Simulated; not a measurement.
# Si2N2HF at 2 levels of theory: results, times and hardware

Si2N2HF (SMILES N#[Si]N[Si]F) has 6 atoms, and is taken here as neutral and with spin multiplicity 1. A run at the r²SCAN-D4/def2-SVP level (83 basis functions) took 1.6 s, on 2 threads of an Arm Neoverse V2. Every run below took under ten seconds.

Neighbour distances: Si–F 1.65 Å, Si–N 1.56 to 1.74 Å, N–H 1.02 Å. Single points, computed with an electronic-structure code. Each run used 2 threads of an Arm Neoverse V2.

| Method | Basis | Energy (hartree) | HOMO–LUMO gap (eV) | Wall time | Notes |
| --- | --- | --- | --- | --- | --- |
| r²SCAN-D4 | def2-SVP (83 functions) | −788.38908 | 3.14 | 1.6 s | no search from other starts |
| HF | STO-3G (34 functions) | −777.16228 | – | 0.14 s |  |

No cost ratio is given, since the runs differ in settings.

The r²SCAN-D4/def2-SVP run was launched with `dft run input.yaml --threads 2 --pin off --max-ram 4350MiB --events-out events.jsonl --progress --plain --runs-dir runs`.

Each time is the wall time of a single run on a host shared with other jobs, which makes it rough. The times of the program are those of a development build of December 2026. Unless noted, its times include a search for a lower state from other starts. The results hold for the settings shown, and need not be converged.
